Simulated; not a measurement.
# How long does HSE06 take for BaO?

The system is a periodic cell of composition BaO. A run at the HSE06 level (128 atoms, 1×1×1 shifted k mesh) took 3.7 min, on one NVIDIA GB300 GPU and 8 threads of an Arm Neoverse V2.

Cell: 128 atoms, space group Fm-3m, edges of 15.529 Å, angles of 60°, 20.69 Å³ per atom. Single points with forces, populations and analysis of states, run with an electronic-structure code. Settings: no spin polarisation. Each run used one NVIDIA GB300 GPU and 8 threads of an Arm Neoverse V2.

| Method | Basis | k mesh | Gap (eV) | Wall time | Notes |
| --- | --- | --- | --- | --- | --- |
| PBEsol | PAW, 420 eV | 1×1×1 | 1.83 | 7.6 s | also stress |
| r²SCAN | PAW, 500 eV | 1×1×1 shifted | 2.45 | 54 s | symmetry off |
| HSE06 | PAW, 420 eV | 1×1×1 shifted | 3.40 | 3.7 min | symmetry off |

No ratio to PBEsol is drawn for r²SCAN or HSE06, since the runs differ in settings.

The HSE06 run was launched with `dft run in.yaml --threads 8 --pin off --max-ram 118750MiB --runs-dir r --events-out ev --progress --plain --backend cuda --devices 0,`.

Times are wall-clock times, each measured once on a shared host, where other jobs can slow it. Other jobs may have used the GPU too. The times of the program are those of a development build of December 2026. Gaps are read on the k mesh, which can miss the band edges. Results belong to these settings; their convergence is not shown here.
